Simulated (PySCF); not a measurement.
# What PBE and B3LYP cost for B2NH4OBr

B2NH4OBr (SMILES BOB(N)Br) has 9 atoms, and is taken here as neutral and with spin multiplicity 1. An NMR calculation at the B3LYP/pcSseg-2 level (263 basis functions) finished in 32 s in PySCF, on 1 thread of an Arm Neoverse V1.

Neighbour distances include: B–Br 1.94 Å, B–O 1.35 to 1.37 Å, B–N 1.39 Å, N–H 1.01 Å. NMR calculations, computed with PySCF 2.14.0 (with in-house routines). Settings: pcSseg-2 (263 functions); density fitting. Each one ran with 1 thread of an Arm Neoverse V1.
- B97-D: 41 s; mean H shielding 26.96 ppm, HOMO–LUMO gap 5.08 eV
- PBE: 54 s; mean H shielding 26.56 ppm, HOMO–LUMO gap 4.90 eV
- B3LYP: 32 s; mean H shielding 26.92 ppm, HOMO–LUMO gap 6.73 eV
- CAM-B3LYP: 62 s; mean H shielding 26.84 ppm, HOMO–LUMO gap 9.62 eV
- PBE0: 41 s; mean H shielding 26.72 ppm, HOMO–LUMO gap 7.22 eV

With matching settings and hardware, PBE0 took about 0.76 times as long as PBE. A ratio under one can come from fewer iterations or a quieter host.

Each time is the wall time of a single run on a host shared with other jobs, which makes it rough. Results belong to these settings; their convergence is not shown here.
